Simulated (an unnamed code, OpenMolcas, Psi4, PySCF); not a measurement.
# H2SO2 at 17 levels of theory: results, times and hardware

H2SO2 (SMILES O=[SH2]=O) has 5 atoms, and is taken here as neutral and with spin multiplicity 1.

Neighbour distances: S–O 1.43 Å, S–H 1.40 Å. Single points, computed with the unnamed code. Settings: STO-3G (21 functions). Hardware for each run: 1 thread of an Arm Neoverse V1.

| Method | Energy (hartree) | Correlation energy (hartree) | Wall time | Notes |
| --- | --- | --- | --- | --- |
| BLYP | −542.84490 | – | 1.2 s |  |
| PBE | −542.60243 | – | 1.2 s |  |
| r²SCAN | −542.87287 | – | 2.7 s |  |
| HF | −541.55898 | – | 0.14 s |  |
| B3LYP | −542.90873 | – | 1.2 s |  |
| PBE0 | −542.65338 | – | 1.2 s |  |
| ωB97M-V | −542.94705 | – | 20 s |  |
| B2PLYP | −542.54279 | – | 1.5 s | 7 frozen orbitals |
| MP2 | −541.68170 | −0.12272 | 0.14 s | 7 frozen orbitals |
| RPA@PBE | −541.79717 | −0.29781 | 1.8 s | 7 frozen orbitals |
| CCSD(T) | −541.72295 | −0.16397 | 0.20 s | 7 frozen orbitals |
| CCSDT | −541.72473 | −0.16575 | 0.40 s | 7 frozen orbitals |
| CCSDT(Q) | −541.72515 | −0.16618 | 0.46 s | 7 frozen orbitals |
| CCSDTQ | −541.72477 | −0.16579 | 11 s | 7 frozen orbitals |
| full CI | −541.72449 | – | 4.2 s | 7 frozen orbitals |

At the same numerical settings on the same kind of machine, ωB97M-V took about 17 times as long as BLYP, B2PLYP about 1.3 times and full CI about 3.5 times. No ratio to BLYP is drawn for some of the others, because of different settings or a very short run. CCSDTQ lies 1.82 millihartree below CCSD(T).

The geometry is the same as above. Single points, run with PySCF 2.14.0. Settings: STO-3G (21 functions). Hardware for each run: 1 thread of an Intel Xeon Platinum 8259CL (Cascade Lake).

| Method | Energy (hartree) | Correlation energy (hartree) | HOMO–LUMO gap (eV) | Dipole (D) | Notes |
| --- | --- | --- | --- | --- | --- |
| PBE | −542.60243 | – | 6.03 | 2.22 |  |
| r²SCAN | −542.87287 | – | 6.61 | 2.41 |  |
| B3LYP | −542.90873 | – | 8.05 | 2.48 |  |
| B2PLYP | −542.54279 | – | – | – | 7 frozen orbitals |
| MP2 | −541.68170 | −0.12272 | – | – | 7 frozen orbitals |
| CISD | −541.70332 | −0.14434 | – | – | 7 frozen orbitals |
| CCSD(T) | −541.72295 | −0.16397 | – | – | 7 frozen orbitals |
| CCSDT | −541.72473 | −0.16575 | – | – | 7 frozen orbitals |

CCSDT lies 1.78 millihartree below CCSD(T).

The geometry is the same as above. Single points, run with OpenMolcas 26.06. Hardware for each run: 1 thread of an Arm Neoverse V1.

| Method | Basis | Energy (hartree) | Correlation energy (hartree) | HOMO–LUMO gap (eV) | Dipole (D) | Notes |
| --- | --- | --- | --- | --- | --- | --- |
| r²SCAN | aug-cc-pVDZ (91 functions) | −549.66504 | – | 6.85 | 3.23 | also forces |
| HF | def2-SVP (56 functions) | −548.04007 | – | 15.90 | 4.18 | also forces |
| PBE0 | def2-SVP (56 functions) | −549.18992 | – | 8.78 | 3.46 | also forces |
| MP2 | 6-311G** (74 functions) | −548.89631 | −0.55223 | – | – | 7 frozen orbitals |

The geometry is the same as above. Single points, computed with Psi4 1.11. Hardware for each run: 1 thread of an Intel Xeon 6975P-C (Granite Rapids).

| Method | Basis | Energy (hartree) | Correlation energy (hartree) | HOMO–LUMO gap (eV) | Dipole (D) | Notes |
| --- | --- | --- | --- | --- | --- | --- |
| r²SCAN | STO-3G (21 functions) | −542.87302 | – | 6.61 | 2.41 |  |
| B3LYP | cc-pVTZ (122 functions) | −549.85885 | – | 8.17 | 3.29 |  |
| PTPSS | cc-pwCVDZ (73 functions) | −549.46190 | – | – | – | 7 frozen orbitals; density fitting; density fitting for correlation |
| MP2 | 6-311G** (74 functions) | −548.89631 | −0.55223 | – | – | 7 frozen orbitals |

No ratio to r²SCAN/STO-3G is drawn for B3LYP/cc-pVTZ, PTPSS/cc-pwCVDZ or MP2/6-311G**, since the runs differ in settings.

The MP2/6-311G** (OpenMolcas) run was launched with `pymolcas calc.input > calc.log`.

Each time is the wall time of a single run on a host shared with other jobs, which makes it rough. The unnamed code was a development build of December 2026, and later builds may differ in speed. Unless noted, its times include a search for a lower state from other starts. Results belong to these settings; their convergence is not shown here.
